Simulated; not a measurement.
# How long does CCSD(T) take for AlSi2H3?

AlSi2H3 (SMILES [AlH]1[Si][SiH2]1) has 6 atoms, and is taken here as neutral and with spin multiplicity 3, which need not be its ground state. A run at the CCSD(T)/def2-TZVP level (129 basis functions) needed 33 s, on 1 thread of an Arm Neoverse V1. Every run below took under a minute.

Neighbour distances: Si–Si 2.49 Å, Al–Si 2.37 to 2.45 Å, Si–H 1.49 Å, Al–H 1.66 Å. Single points, run with an electronic-structure code. Settings: unrestricted. Each one ran with 1 thread of an Arm Neoverse V1.
- r²SCAN-D4 (def2-SVP, 69 functions; no search from other starts): 4.5 s; energy −822.77873 hartree
- HF (STO-3G, 30 functions): 0.44 s; energy −811.78497 hartree

No ratio is drawn from the two times, since the runs differ in settings.

Another geometry was used too. Neighbour distances: Si–Si 2.36 Å, Al–Si 2.39 to 2.51 Å, Si–H 1.51 Å, Al–H 1.60 Å. Single point, run with an electronic-structure code. Settings: def2-TZVP (129 functions); unrestricted. CCSD(T) (15 frozen orbitals) took 33 s on 1 thread of an Arm Neoverse V1. Result: energy −821.79329 hartree, correlation energy −0.33205 hartree.

Another geometry was used too. Neighbour distances: Si–Si 2.24 Å, Al–Si 2.39 to 2.42 Å, Si–H 1.51 to 1.60 Å, Al–H 1.60 Å. Single point, computed with an electronic-structure code. Settings: def2-TZVPD (156 functions); unrestricted. PBE0 took 20 s on 1 thread of an Arm Neoverse V1. Result: energy −822.72868 hartree.

The CCSD(T)/def2-TZVP run was launched with `dft run input.yaml --threads 1 --pin off --max-ram 2610MiB --events-out events.jsonl --progress --plain --runs-dir runs`.

Each time is the wall time of a single run on a host shared with other jobs, which makes it rough. The program was a development build of December 2026, and later builds may differ in speed. Unless noted, its times include a search for a lower state from other starts. Results belong to these settings; their convergence is not shown here.
